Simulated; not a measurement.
# Timings for MgGeH3: PBE, CCSDT(Q) and more

MgGeH3 has 5 atoms, and is taken here as neutral and with spin multiplicity 4, which need not be its ground state. A run at the CCSDT(Q)/cc-pVDZ level (60 basis functions) needed 53 s, on 1 thread of an AMD EPYC 7B13 (Zen 3).

Neighbour distances: Mg–Ge 2.66 Å, Ge–H 1.55 Å. Single points, computed with an electronic-structure code. Each one ran with 1 thread of an AMD EPYC 7B13 (Zen 3).

| Method | Basis | Energy (hartree) | Correlation energy (hartree) | Wall time | Notes |
| --- | --- | --- | --- | --- | --- |
| PBE | cc-pVDZ (60 functions) | −2278.21995 | – | 22 s | unrestricted |
| B97M-V | cc-pVDZ (60 functions) | −2278.22547 | – | 1.7 min | unrestricted |
| r²SCAN | cc-pVDZ (60 functions) | −2278.63438 | – | 34 s | unrestricted |
| HF | cc-pVDZ (60 functions) | −2276.54691 | – | 5.5 s | unrestricted |
| B3LYP | cc-pVDZ (60 functions) | −2278.73314 | – | 27 s | unrestricted |
| PBE0 | cc-pVDZ (60 functions) | −2278.30045 | – | 25 s | unrestricted |
| ωB97M-V | cc-pVDZ (60 functions) | −2278.50957 | – | 76 s | unrestricted |
| B2PLYP | cc-pVDZ (60 functions) | −2278.12082 | – | 34 s | 19 frozen orbitals; unrestricted |
| MP2 | def2-SVP (65 functions) | −2276.34232 | −0.10072 | 10 s | 19 frozen orbitals; restricted open-shell; density fitting |
| RPA@PBE | cc-pVDZ (60 functions) | −2276.76639 | −0.24777 | 36 s | 19 frozen orbitals; unrestricted |
| CCSD(T) | cc-pVDZ (60 functions) | −2276.67724 | −0.13033 | 21 s | 19 frozen orbitals; unrestricted |
| CCSDT | STO-3G (30 functions) | −2267.32377 | −0.05598 | 5.5 s | 19 frozen orbitals; unrestricted; scalar-relativistic; also forces |
| CCSDT(Q) | cc-pVDZ (60 functions) | −2276.67811 | −0.13119 | 53 s | 19 frozen orbitals; unrestricted |

No ratio to PBE/cc-pVDZ is drawn for the higher levels, because of different settings or searches for a lower state. CCSDT(Q)/cc-pVDZ lies 0.87 millihartree below CCSD(T)/cc-pVDZ.

The CCSDT(Q)/cc-pVDZ run was launched with `dft run in.yaml --threads 1 --pin off --events-out ev --progress --plain --max-ram 2393MiB`.

Times are wall-clock times, each measured once on a shared host, where other jobs can slow it. The times of the program are those of a development build of December 2026. Unless noted, its times include a search for a lower state from other starts. Results belong to these settings; their convergence is not shown here.
